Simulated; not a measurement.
# How long does CCSD(T) take for C3H10Si3?

C3H10Si3 has 16 atoms, and is taken here as neutral and with spin multiplicity 1. A run at the CCSD(T)/def2-SVP level (146 basis functions) finished in 20 s, on 4 threads of an Arm Neoverse V1. Every run below took under a minute.

Neighbour distances: Si–C 1.86 to 2.31 Å, C–C 1.35 to 1.53 Å, Si–H 1.49 to 1.50 Å, C–H 1.09 to 1.10 Å. Single points, computed with an electronic-structure code. Each run used 4 threads of an Arm Neoverse V1.

| Method | Basis | Energy (hartree) | Correlation energy (hartree) | Wall time | Notes |
| --- | --- | --- | --- | --- | --- |
| MP2 | def2-TZVPP (359 functions) | −987.11873 | −0.86450 | 11 s | 18 frozen orbitals |
| CCSD(T) | def2-SVP (146 functions) | −986.63133 | −0.81231 | 20 s | 18 frozen orbitals |

No cost ratio is given, since the runs differ in settings.

The CCSD(T)/def2-SVP run was launched with `dft run input.yaml --threads 4 --pin off --max-ram 7830MiB --events-out events.jsonl --progress --plain --runs-dir runs`.

Times are wall-clock times, each measured once on a host shared with other jobs, which makes it rough. The program was a development build of December 2026, and later builds may differ in speed. Unless noted, its times include a search for a lower state from other starts. Results belong to these settings; their convergence is not shown here.
